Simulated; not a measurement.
# LiMgNH2: results and run times by method

LiMgNH2 has 5 atoms, and is taken here as neutral and with spin multiplicity 1. A run at the r²SCAN-D4/def2-SVP level (51 basis functions) needed 4.5 s, on 1 thread of an AMD EPYC (Zen 3).

Neighbour distances: Mg–N 1.78 Å, Li–N 1.88 Å, N–H 1.02 Å, Li–H 1.45 Å. Single points, computed with an electronic-structure code. Each run used 1 thread of an AMD EPYC (Zen 3).
- r²SCAN-D4 (def2-SVP, 51 functions; no search from other starts): 4.5 s; energy −263.25321 hartree
- HF (STO-3G, 21 functions): 0.48 s; energy −259.24872 hartree

No cost ratio is given, since the runs differ in settings.

The r²SCAN-D4/def2-SVP run was launched with `dft run input.yaml --threads 1 --pin off --max-ram 2610MiB --events-out events.jsonl --progress --plain --runs-dir runs`.

Each time is the wall time of a single run on a shared host, where other jobs can slow it. The times of the program are those of a development build of December 2026. Unless noted, its times include a search for a lower state from other starts. Results belong to these settings; their convergence is not shown here.
